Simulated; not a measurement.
# The cost of calculations on CH4AlClSi

CH4AlClSi has 8 atoms, and is taken here with a charge of −1 and with spin multiplicity 2. A run at the revPBE0-D3(BJ)/6-31G level (56 basis functions) took 3.0 s, on 2 threads of an Arm Neoverse V2.

Neighbour distances include: Al–Cl 2.39 Å, Al–Si 2.34 Å, C–Cl 1.87 Å, Si–C 1.91 Å. Single points, run with an electronic-structure code. Settings: unrestricted. Each one ran with 2 threads of an Arm Neoverse V2.

| Method | Basis | Energy (hartree) | Wall time | Notes |
| --- | --- | --- | --- | --- |
| B97 | STO-3G (36 functions) | −1020.44527 | 14 s |  |
| revPBE0-D3(BJ) | 6-31G (56 functions) | −1032.24351 | 3.0 s | density fitting; also forces |

No cost ratio is given, since the runs differ in settings.

The revPBE0-D3(BJ)/6-31G run was launched with `dft run in.yaml --threads 2 --pin off --events-out ev --progress --plain --max-ram 4352MiB`.

Each time is the wall time of a single run on a host shared with other jobs, which makes it rough. The program was a development build of December 2026, and later builds may differ in speed. Unless noted, its times include a search for a lower state from other starts. Results belong to these settings; their convergence is not shown here.
